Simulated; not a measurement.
# The cost of calculations on RuNO3

RuNO3 has 5 atoms, and is taken here with a charge of −1 and with spin multiplicity 1. A run at the CCSD(T)/def2-TZVPD level (197 basis functions) finished in 2.9 min, on 4 threads of an Arm Neoverse V2, building on an earlier run. Every run below took under five minutes.

Neighbour distances: Ru–O 1.75 Å, Ru–N 1.67 Å. Single points, computed with an electronic-structure code. Settings: no search from other starts. Each run used 4 threads of an Arm Neoverse V2.

| Method | Basis | Energy (hartree) | Correlation energy (hartree) | HOMO–LUMO gap (eV) | Wall time | Notes |
| --- | --- | --- | --- | --- | --- | --- |
| LDA | def2-TZVPD (197 functions) | −373.38832 | – | 2.70 | 0.85 s | core potential; started from an earlier run |
| PBE-D4 | def2-TZVPD (197 functions) | −375.30904 | – | 2.69 | 1.6 s | core potential; started from an earlier run |
| B97M-V | def2-TZVPD (197 functions) | −375.42359 | – | 2.97 | 5.0 s | core potential; started from an earlier run |
| r²SCAN-D4 | def2-TZVPD (197 functions) | −375.44184 | – | 2.92 | 3.4 s | core potential; started from an earlier run; also forces |
| HF | STO-3G (47 functions) | −4672.70472 | – | 10.83 | 0.50 s |  |
| BHLYP-D4 | def2-TZVPD (197 functions) | −375.10892 | – | 6.67 | 2.4 s | core potential; started from an earlier run |
| PBE0-D4 | def2-TZVPD (197 functions) | −375.15604 | – | 4.66 | 2.1 s | core potential; started from an earlier run |
| r²SCAN0-D4 | def2-TZVPD (197 functions) | −375.25030 | – | 4.83 | 3.7 s | core potential; started from an earlier run |
| RPA@PBE | def2-TZVPD (197 functions) | −375.22495 | −2.29889 | – | 4.0 s | 4 frozen orbitals; core potential; started from an earlier run |
| CCSD(T) | def2-TZVPD (197 functions) | −374.71427 | −1.69967 | – | 2.9 min | 4 frozen orbitals; core potential; started from an earlier run |

No ratio to PBE-D4/def2-TZVPD is drawn for the higher levels, because of different settings or a start from an earlier run.

The CCSD(T)/def2-TZVPD run was launched with `dft run in.yaml --threads 4 --pin off --events-out ev --progress --plain --max-ram 3916MiB`.

Times are wall-clock times, each measured once on a host shared with other jobs, which makes it rough. The times of the program are those of a development build of December 2026. The results hold for the settings shown, and need not be converged.
